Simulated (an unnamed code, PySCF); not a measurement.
# C3H6F2Ge: results and run times by method

C3H6F2Ge (SMILES FC1[CH2][GeH2][CH]1F) has 12 atoms, and is taken here as neutral and with spin multiplicity 1. An NMR calculation at the B3LYP/pcSseg-1 level (156 basis functions) finished in 17 s in PySCF, on 1 thread of an Arm Neoverse V2.

Neighbour distances include: Ge–C 1.99 to 2.01 Å, C–F 1.38 Å, C–C 1.53 to 1.54 Å, Ge–H 1.54 Å. NMR calculations, run with PySCF 2.14.0 (with in-house routines). Settings: pcSseg-1 (156 functions); density fitting. Hardware for each run: 1 thread of an Arm Neoverse V2.

| Method | Mean C shielding (ppm) | Mean H shielding (ppm) | HOMO–LUMO gap (eV) | Wall time |
| --- | --- | --- | --- | --- |
| KT2 | 106.0 | 26.91 | 5.89 | 19 s |
| PBE | 101.1 | 26.95 | 5.93 | 20 s |
| B3LYP | 101.6 | 27.26 | 7.67 | 17 s |
| PBE0 | 109.3 | 27.15 | 8.13 | 15 s |
| ωB97X-D | 110.4 | 27.32 | 11.73 | 20 s |

At the same numerical settings on the same kind of machine, PBE0 took about 0.76 times as long as PBE. A ratio under one can come from fewer iterations or a quieter host.

Another geometry was used too. Neighbour distances include: Ge–C 1.99 to 2.01 Å, C–F 1.38 Å, C–C 1.54 Å, Ge–H 1.50 to 1.51 Å. Single point, run with the unnamed code. Settings: def2-SVP (132 functions); no search from other starts. r²SCAN-D4 result: energy −2393.90434 hartree.

The r²SCAN-D4/def2-SVP run was launched with `dft run input.yaml --threads 4 --pin off --max-ram 7830MiB --events-out events.jsonl --progress --plain --runs-dir runs`.

Each time is the wall time of a single run on a shared host, where other jobs can slow it. The results hold for the settings shown, and need not be converged.
